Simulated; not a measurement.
# What PBE and HSE06 cost for Pt3O5

Pt3O5 has 8 atoms, and is taken here as neutral and with spin multiplicity 1. A run at the HSE06-D4/def2-TZVP level (275 basis functions) finished in 10 s, on 4 threads of an Arm Neoverse V2, building on an earlier run. Every run below took under a minute.

Neighbour distances: Pt–Pt 2.50 to 3.00 Å, Pt–O 1.88 to 2.08 Å, O–O 1.33 to 1.34 Å. Single points, run with an electronic-structure code. Settings: def2-TZVP (275 functions); no search from other starts; core potential; started from an earlier run. Each one ran with 4 threads of an Arm Neoverse V2.
- LDA: 3.3 s; energy −731.07595 hartree, HOMO–LUMO gap 0.29 eV
- PBE-D4 (also forces): 6.0 s; energy −733.95791 hartree, HOMO–LUMO gap 0.30 eV, dipole 2.29 D
- B97M-V: 21 s; energy −733.95151 hartree, HOMO–LUMO gap 0.37 eV
- r²SCAN-D4: 11 s; energy −734.12978 hartree, HOMO–LUMO gap 0.35 eV
- HSE06-D4: 10 s; energy −733.64981 hartree, HOMO–LUMO gap 0.92 eV
- PBE0-D4: 11 s; energy −733.66331 hartree, HOMO–LUMO gap 1.65 eV

No ratio to PBE-D4 is drawn for the higher levels, since the runs differ in settings.

The HSE06-D4 run was launched with `dft run in.yaml --threads 4 --pin off --events-out ev --progress --plain --max-ram 4787MiB`.

Times are wall-clock times, each measured once on a shared host, where other jobs can slow it. The program was a development build of December 2026, and later builds may differ in speed. The results hold for the settings shown, and need not be converged.
